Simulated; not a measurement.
# How long does r²SCAN take for AlSiH3O?

AlSiH3O (SMILES [OH+]1[AlH][SiH]1) has 6 atoms, and is taken here with a charge of +1 and with spin multiplicity 2. A run at the r²SCAN-D4/def2-SVP level (65 basis functions) needed 7.8 s, on 1 thread of an Intel Xeon at 2.5 GHz (Skylake/Cascade Lake).

Neighbour distances include: Al–Si 2.46 Å, Si–O 1.80 Å, Al–O 1.85 Å, Si–H 1.49 Å. Single points, run with an electronic-structure code. Settings: unrestricted. Hardware for each run: 1 thread of an Intel Xeon at 2.5 GHz (Skylake/Cascade Lake).

| Method | Basis | Energy (hartree) | Wall time | Notes |
| --- | --- | --- | --- | --- |
| r²SCAN-D4 | def2-SVP (65 functions) | −608.31806 | 7.8 s | no search from other starts |
| HF | STO-3G (26 functions) | −600.00852 | 1.6 s |  |

No ratio is drawn from the two times, since the runs differ in settings.

The r²SCAN-D4/def2-SVP run was launched with `dft run input.yaml --threads 1 --pin off --max-ram 2610MiB --events-out events.jsonl --progress --plain --runs-dir runs`.

Each time is the wall time of a single run on a host shared with other jobs, which makes it rough. The program was a development build of December 2026, and later builds may differ in speed. Unless noted, its times include a search for a lower state from other starts. The results hold for the settings shown, and need not be converged.
